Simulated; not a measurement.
# CH4MoO3S: results and run times by method

CH4MoO3S has 10 atoms, and is taken here with a charge of −1 and with spin multiplicity 2. A run at the PBE0-DH/cc-pVTZ-DK level (287 basis functions) took 3.9 min, on 4 threads of an Arm Neoverse V2. Every run below took under five minutes.

Neighbour distances include: Mo–S 2.12 Å, Mo–O 1.67 to 1.86 Å, C–O 1.40 Å, O–H 0.96 Å. Single point, computed with an electronic-structure code. Settings: def2-SVPD (182 functions); unrestricted; no search from other starts; core potential. PBE0 took 7.2 s on 2 threads of an Intel Xeon 6975P-C (Granite Rapids). Result: energy −732.02324 hartree.

Another geometry was used too. Neighbour distances include: Mo–S 2.11 Å, Mo–O 1.70 to 1.91 Å, C–O 1.42 Å, O–H 1.02 Å. The geometry need not be a minimum. Single point with forces, run with an electronic-structure code. Settings: cc-pVTZ-DK (287 functions); unrestricted. PBE0-DH (23 frozen orbitals) took 3.9 min on 4 threads of an Arm Neoverse V2. Result: energy −4713.44837 hartree.

The PBE0-DH/cc-pVTZ-DK run was launched with `dft run in.yaml --threads 4 --pin off --events-out ev --progress --plain --max-ram 11315MiB`.

Each time is the wall time of a single run on a shared host, where other jobs can slow it. The times of the program are those of a development build of December 2026. Unless noted, its times include a search for a lower state from other starts. The results hold for the settings shown, and need not be converged.
